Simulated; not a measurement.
# How long does r²SCAN take for AlSiNH4F?

AlSiNH4F (SMILES [NH][SiH+][AlH2-][F]) has 8 atoms, and is taken here as neutral and with spin multiplicity 2. A run at the r²SCAN-D4/def2-SVP level (84 basis functions) finished in 4.2 s, on 2 threads of an AMD EPYC 7R43 (Zen 3). Every run below took under ten seconds.

Neighbour distances include: Al–Si 2.54 Å, Al–F 1.66 Å, Si–N 1.61 Å, Si–H 1.47 Å. Single points, run with an electronic-structure code. Settings: unrestricted. Each run used 2 threads of an AMD EPYC 7R43 (Zen 3).

| Method | Basis | Energy (hartree) | Wall time | Notes |
| --- | --- | --- | --- | --- |
| r²SCAN-D4 | def2-SVP (84 functions) | −688.48172 | 4.2 s | no search from other starts |
| HF | STO-3G (32 functions) | −678.64987 | 0.73 s |  |

No cost ratio is given, since the runs differ in settings.

The r²SCAN-D4/def2-SVP run was launched with `dft run input.yaml --threads 2 --pin off --max-ram 4350MiB --events-out events.jsonl --progress --plain --runs-dir runs`.

Each time is the wall time of a single run on a shared host, where other jobs can slow it. The program was a development build of December 2026, and later builds may differ in speed. Unless noted, its times include a search for a lower state from other starts. The results hold for the settings shown, and need not be converged.
